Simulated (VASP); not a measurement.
# Sc5S: results and run times by method

The system is a crystal of composition Sc5S. A run at the r²SCAN level (6 atoms, 8×8×8 k mesh) took 41 min in VASP, with 1 MPI rank on an AMD EPYC (Zen 5).

Cell: 6 atoms, space group I4/m, edges of 5.883 Å, angles of 100.1°, 100.1° and 130.5°, 23.43 Å³ per atom. Single points with forces and stress, computed with VASP 6.6.1. Settings: an 8×8×8 k mesh; no spin polarisation. Hardware for each run: 1 MPI rank on an AMD EPYC (Zen 5).
- PBE (plane waves to 500 eV with PAW (S, Sc_sv); also fields on a grid): 8.2 min; no gap, pressure 0.1 GPa, largest force 0.025 eV/Å
- r²SCAN (plane waves to 550 eV with PAW (S, Sc_sv)): 41 min; no gap, pressure 0.5 GPa, largest force 0.043 eV/Å

No cost ratio is given, since the runs differ in settings. The time of r²SCAN includes a first step with PBE, which took 9.5 min.

Each step of the r²SCAN run was launched with `mpirun -np 1 vasp_std > vasp.out`.

Times are wall-clock times, each measured once on a shared host, where other jobs can slow it. The results hold for the settings shown, and need not be converged.
